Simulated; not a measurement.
Timings for C4H5NO2S: r²SCAN, CCSD(T) and more

C4H5NO2S (SMILES N=C(O)C1SCC1=O) has 13 atoms, and is taken here as neutral and with spin multiplicity 1. A run at the CCSD(T)/def2-SVP level (141 basis functions) needed 78 s, on 2 threads of an Arm Neoverse V1. Every run below took under five minutes.

Neighbour distances include: C–S 1.84 to 1.85 Å, C–O 1.19 to 1.34 Å, C–N 1.27 Å, C–C 1.52 to 1.55 Å. Single points, computed with an electronic-structure code. Each one ran with 2 threads of an Arm Neoverse V1.

Method   Basis                       Energy (hartree)  Correlation energy (hartree)  Wall time  Notes
MP2      def2-TZVPP (329 functions)  −757.68697        −1.47434                      22 s       12 frozen orbitals
CCSD(T)  def2-SVP (141 functions)    −756.92232        −1.27219                      78 s       12 frozen orbitals

No ratio is drawn from the two times, since the runs differ in settings.

Another geometry was used too. Neighbour distances include: C–S 1.83 to 1.84 Å, C–O 1.19 to 1.34 Å, C–N 1.26 Å, C–C 1.51 to 1.52 Å. Single point, run with an electronic-structure code. Settings: def2-SVP (141 functions); no search from other starts. r²SCAN-D4 took 4.5 s on 2 threads of an Arm Neoverse V1. Result: energy −758.18416 hartree, HOMO–LUMO gap 3.81 eV.

The CCSD(T)/def2-SVP run was launched with:
    dft run input.yaml --threads 2 --pin off --max-ram 5220MiB --events-out events.jsonl --progress --plain --runs-dir runs

Each time is the wall time of a single run on a host shared with other jobs, which makes it rough. The times of the program are those of a development build of December 2026. Unless noted, its times include a search for a lower state from other starts. The results hold for the settings shown, and need not be converged.
